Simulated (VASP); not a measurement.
# How long does r²SCAN take for Mo12P8?

The system is an interface cell of composition Mo12P8. A run at the r²SCAN level (20 atoms, 4×4×1 k mesh) took 52 min in VASP, with 1 MPI rank on an Intel Xeon (Emerald Rapids).

Cell: 20 atoms, edges of 5.545, 5.545 and 23.726 Å, angles of 90°, 90° and 108.7°. Single point with forces and stress, computed with VASP 6.6.1. Settings: plane waves to 400 eV with PAW (Mo_sv, P); a 4×4×1 k mesh; no spin polarisation. PBEsol took 24 min with 1 MPI rank on a virtual AMD Turin. Result: no gap, largest force 0.065 eV/Å.

A busy host probably lengthened the run of PBEsol.

Another structure of this composition: 20 atoms, edges of 5.673, 5.673 and 23.456 Å, angles of 90°, 90° and 108.7°. Single point with forces, stress and fields on a grid, run with VASP 6.6.1. Settings: plane waves to 440 eV with PAW (Mo_sv, P); a 4×4×1 k mesh; no spin polarisation. r²SCAN took 52 min with 1 MPI rank on an Intel Xeon (Emerald Rapids). Result: no gap, largest force 0.138 eV/Å.

The time of r²SCAN includes a first step with PBE, which took 21 min.

Each step of the r²SCAN run was launched with `mpirun -np 1 vasp_std > vasp.out`.

Each time is the wall time of a single run on a shared host, where other jobs can slow it. The results hold for the settings shown, and need not be converged.
